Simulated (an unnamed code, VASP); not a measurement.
# Timings for BiN: LDA, r²SCAN and more

The system is a crystal of composition BiN.

Starting cell: 2 atoms, space group Fm-3m, edges of 3.170 Å, angles of 60°, 11.26 Å³ per atom. Relaxations of cell and atoms, computed with the unnamed code. Settings: plane waves to 420 eV with PAW; a 15×15×15 k mesh; no spin polarisation.
- LDA (also fields on a grid): 9.5 s on 1 thread of an AMD EPYC 9R45 (Zen 5); relaxed volume 16.07 Å³/atom, gap 0.26 eV
- PBEsol: 17 s on 1 thread of an Intel Xeon 6975P-C (Granite Rapids); relaxed volume 16.41 Å³/atom, gap 0.24 eV

No ratio is drawn from the two times, since the runs differ in hardware and settings.

Another cell: 2 atoms, space group Fm-3m, edges of 3.615 Å, angles of 60°, 16.70 Å³ per atom. Single point, run with VASP 6.6.1. Settings: plane waves to 520 eV with PAW (Bi_d, N); a 12×12×12 k mesh; no spin polarisation; r²SCAN. Result: gap 0.22 eV, pressure 0.2 GPa.

r²SCAN includes a first step with PBE.

Each step of the r²SCAN run was launched with `mpirun -np 1 vasp_std > vasp.out`.

Times are wall-clock times, each measured once on a host shared with other jobs, which makes it rough. The times of the unnamed code are those of a development build of December 2026. Gaps are read on the k mesh, which can miss the band edges. The results hold for the settings shown, and need not be converged.
